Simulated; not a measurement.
# What r²SCAN and CCSD(T) cost for CH5GeNOSi

CH5GeNOSi (SMILES N#C[SiH](O)[GeH3]) has 10 atoms, and is taken here as neutral and with spin multiplicity 1. A run at the CCSD(T)/def2-SVP level (117 basis functions) needed 41 s, on 2 threads of an Intel Xeon at 2.5 GHz (Skylake/Cascade Lake). Every run below took under a minute.

Neighbour distances include: Ge–Si 2.38 Å, Si–O 1.66 Å, Si–C 1.87 Å, C–N 1.17 Å. Single points, computed with an electronic-structure code. Hardware for each run: 2 threads of an Intel Xeon at 2.5 GHz (Skylake/Cascade Lake).

| Method | Basis | Energy (hartree) | Correlation energy (hartree) | Wall time | Notes |
| --- | --- | --- | --- | --- | --- |
| MP2 | def2-TZVPP (253 functions) | −2535.47937 | −0.95807 | 30 s | 17 frozen orbitals |
| CCSD(T) | def2-SVP (117 functions) | −2534.79224 | −0.85175 | 41 s | 17 frozen orbitals |

No cost ratio is given, since the runs differ in settings.

Another geometry was used too. Neighbour distances include: Ge–Si 2.34 Å, Si–O 1.62 Å, Si–C 1.88 Å, C–N 1.15 Å. Single point, computed with an electronic-structure code. Settings: def2-SVP (117 functions); no search from other starts. r²SCAN-D4 took 7.8 s on 2 threads of an Intel Xeon at 2.5 GHz (Skylake/Cascade Lake). Result: energy −2536.99882 hartree, HOMO–LUMO gap 5.91 eV.

The CCSD(T)/def2-SVP run was launched with `dft run input.yaml --threads 2 --pin off --max-ram 5220MiB --events-out events.jsonl --progress --plain --runs-dir runs`.

Times are wall-clock times, each measured once on a host shared with other jobs, which makes it rough. The times of the program are those of a development build of December 2026. Unless noted, its times include a search for a lower state from other starts. The results hold for the settings shown, and need not be converged.
